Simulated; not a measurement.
# What PBE and r²SCAN cost for LiCaAlF6

The system is a crystal of composition LiCaAlF6. A run at the r²SCAN level (18 atoms, 5×5×3 k mesh) needed 29 s, on 1 thread of an Arm Neoverse V2. Every run below took under a minute.

Cell: 18 atoms, space group P-31c, edges of 5.083, 5.083 and 9.750 Å, angles of 90°, 90° and 120°, 12.12 Å³ per atom. Single points with forces and stress, run with an electronic-structure code. Settings: no spin polarisation.
- PBE (plane waves to 420 eV with PAW; 6×6×2 mesh): 1.1 s on 8 threads of an Intel Xeon Platinum 8559C (Emerald Rapids); gap 7.66 eV, pressure −0.1 GPa, largest force 0.013 eV/Å
- PBEsol (plane waves to 420 eV with PAW; 6×6×2 mesh): 1.4 s on 8 threads of an Intel Xeon Platinum 8559C (Emerald Rapids); gap 7.52 eV, pressure −3.3 GPa, largest force 0.121 eV/Å
- r²SCAN (plane waves to 500 eV with PAW; 5×5×3 mesh; also populations and field gradients): 29 s on 1 thread of an Arm Neoverse V2; gap 8.50 eV, pressure −4.1 GPa, largest force 0.255 eV/Å

No ratio to PBE is drawn for r²SCAN, since the runs differ in hardware and settings.

The r²SCAN run was launched with `dft run input.yaml --threads 1 --pin off --max-ram 2560MiB --backend cpu --events-out ev --progress --plain --runs-dir out`.

Times are wall-clock times, each measured once on a host shared with other jobs, which makes it rough. The times of the program are those of a development build of December 2026. Gaps are read on the k mesh, which can miss the band edges. The results hold for the settings shown, and need not be converged.
